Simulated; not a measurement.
# What r²SCAN and CCSD(T) cost for C6H6ClFO

C6H6ClFO (SMILES CC1(F)C(=O)C=CC1Cl) has 15 atoms, and is taken here as neutral and with spin multiplicity 1. A run at the CCSD(T)/def2-SVP level (160 basis functions) took 73 s, on 4 threads of an Arm Neoverse V1.

Neighbour distances include: C–Cl 1.82 Å, C–F 1.39 Å, C–O 1.21 Å, C–C 1.34 to 1.56 Å. Single points, run with an electronic-structure code. Hardware for each run: 4 threads of an Arm Neoverse V1.
- MP2 (def2-TZVPP, 374 functions; 13 frozen orbitals): 17 s; energy −866.27836 hartree, correlation energy −1.62522 hartree
- CCSD(T) (def2-SVP, 160 functions; 13 frozen orbitals): 73 s; energy −865.41775 hartree, correlation energy −1.39532 hartree

No cost ratio is given, since the runs differ in settings.

Another geometry was used too. Neighbour distances include: C–Cl 1.79 Å, C–F 1.39 Å, C–O 1.20 Å, C–C 1.33 to 1.56 Å. Single point, computed with an electronic-structure code. Settings: def2-SVP (160 functions); no search from other starts. r²SCAN-D4 took 2.7 s on 4 threads of an Arm Neoverse V1. Result: energy −866.80198 hartree.

The CCSD(T)/def2-SVP run was launched with `dft run input.yaml --threads 4 --pin off --max-ram 7830MiB --events-out events.jsonl --progress --plain --runs-dir runs`.

Times are wall-clock times, each measured once on a shared host, where other jobs can slow it. The program was a development build of December 2026, and later builds may differ in speed. Unless noted, its times include a search for a lower state from other starts. The results hold for the settings shown, and need not be converged.
